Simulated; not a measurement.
# The cost of calculations on CH5InSi2

CH5InSi2 has 9 atoms, and is taken here as neutral and with spin multiplicity 1. A run at the r²SCAN-D4/def2-SVP level (101 basis functions) finished in 1.7 s, on 2 threads of an Intel Xeon Platinum 8375C (Ice Lake).

Neighbour distances include: In–Si 2.78 Å, Si–Si 2.33 Å, Si–C 1.77 Å, In–H 2.10 Å. Single points, computed with an electronic-structure code. Hardware for each run: 2 threads of an Intel Xeon Platinum 8375C (Ice Lake).

| Method | Basis | Energy (hartree) | HOMO–LUMO gap (eV) | Wall time | Notes |
| --- | --- | --- | --- | --- | --- |
| r²SCAN-D4 | def2-SVP (101 functions) | −809.89724 | 2.00 | 1.7 s | no search from other starts; core potential |
| HF | STO-3G (55 functions) | −6294.16564 | – | 0.62 s |  |

No ratio is drawn from the two times, since the runs differ in settings.

The r²SCAN-D4/def2-SVP run was launched with `dft run input.yaml --threads 2 --pin off --max-ram 4350MiB --events-out events.jsonl --progress --plain --runs-dir runs`.

Each time is the wall time of a single run on a host shared with other jobs, which makes it rough. The program was a development build of December 2026, and later builds may differ in speed. Unless noted, its times include a search for a lower state from other starts. Results belong to these settings; their convergence is not shown here.
